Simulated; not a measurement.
# Sn21SbH30 at 4 levels of theory: results, times and hardware

Sn21SbH30 has 52 atoms, and is taken here as neutral and with spin multiplicity 2. A run at the MP2/def2-SVP level (722 basis functions) took 21 s, on one NVIDIA H100 GPU and 11 threads of an AMD EPYC 7R13 (Zen 3), building on an earlier run. Every run below took under a minute.

Neighbour distances: Sn–Sb 2.84 to 3.17 Å, Sn–Sn 2.81 to 2.85 Å, Sb–H 1.78 Å, Sn–H 1.74 to 1.75 Å. Single points, computed with an electronic-structure code. Settings: unrestricted; no search from other starts; core potential; started from an earlier run. Each one ran with one NVIDIA H100 GPU and 11 threads of an AMD EPYC 7R13 (Zen 3).

| Method | Basis | Energy (hartree) | Correlation energy (hartree) | Dipole (D) | Wall time | Notes |
| --- | --- | --- | --- | --- | --- | --- |
| PBE-D4 | def2-TZVP (1280 functions) | −4759.10012 | – | 0.54 | 12 s | density fitting; also forces |
| r²SCAN-D4 | def2-TZVP (1280 functions) | −4760.92478 | – | – | 12 s | density fitting |
| PBE0-D4 | def2-TZVP (1280 functions) | −4759.34348 | – | 0.51 | 25 s | density fitting; also forces |
| MP2 | def2-SVP (722 functions) | −4739.81202 | −2.48121 | – | 21 s | 88 frozen orbitals |

No ratio to PBE-D4/def2-TZVP is drawn for r²SCAN-D4/def2-TZVP, PBE0-D4/def2-TZVP or MP2/def2-SVP, because of different settings or a start from an earlier run.

The MP2/def2-SVP run was launched with `dft run in.yaml --threads 11 --pin off --events-out ev --progress --plain --max-ram 120832MiB --backend cuda --devices 0, --max-vram 75GiB`.

Times are wall-clock times, each measured once on a host shared with other jobs, which makes it rough. The program was a development build of December 2026, and later builds may differ in speed. Results belong to these settings; their convergence is not shown here.
